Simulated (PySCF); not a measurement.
What LDA and PBE0 cost for C2H3FK

C2H3FK has 7 atoms, and is taken here with a charge of +1 and with spin multiplicity 1. A run at the PBE0-D3(BJ)/def2-TZVP level (144 basis functions) took 3.2 s in PySCF, on 1 thread of an Arm Neoverse V1.

Neighbour distances: K–F 2.50 Å, C–F 1.38 Å, C–C 1.32 Å, C–H 1.09 Å. Single points, run with PySCF 2.14.0 (with in-house routines). Settings: def2-TZVP (144 functions); density fitting. Hardware for each run: 1 thread of an Arm Neoverse V1.

Method        Energy (hartree)  HOMO–LUMO gap (eV)  Wall time
LDA           −774.56892        5.06                6.4 s
BLYP-D3(BJ)   −777.63137        4.49                7.3 s
M06-L         −777.63541        5.52                12 s
LC-ωPBE       −777.41356        10.82               7.2 s
PBE0-D3(BJ)   −777.30605        6.64                3.2 s
ωB97X-D3(BJ)  −777.71107        10.36               3.7 s

At the same numerical settings on the same kind of machine, PBE0-D3(BJ) took about 0.50 times as long as LDA. A ratio under one can come from fewer iterations or a quieter host. No ratio to LDA is drawn for M06-L, since the runs differ in settings.

Each time is the wall time of a single run on a host shared with other jobs, which makes it rough. The results hold for the settings shown, and need not be converged.
